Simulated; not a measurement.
# What BLYP and B97M-V cost for C3H12BOP

C3H12BOP has 18 atoms, and is taken here as neutral and with spin multiplicity 3, which need not be its ground state. A run at the B97M-V/6-31++G** level (184 basis functions) took 1.7 min, on 4 threads of an Arm Neoverse V2. Every run below took under five minutes.

Neighbour distances include: C–O 1.41 Å, B–O 1.36 Å, B–C 1.57 Å, P–H 1.42 Å. No bond of normal length joins C3H9BO and PH3, which come within 3.03 Å. Single points, run with an electronic-structure code. Settings: 6-31++G** (184 functions); unrestricted. Each run used 4 threads of an Arm Neoverse V2.
- BLYP: 47 s; energy −562.66804 hartree
- B97M-V: 1.7 min; energy −562.69376 hartree

No ratio is drawn from the two times, because of searches for a lower state.

The B97M-V run was launched with `dft run in.yaml --threads 4 --pin off --events-out ev --progress --plain --max-ram 11315MiB`.

Times are wall-clock times, each measured once on a host shared with other jobs, which makes it rough. The times of the program are those of a development build of December 2026. Unless noted, its times include a search for a lower state from other starts. The results hold for the settings shown, and need not be converged.
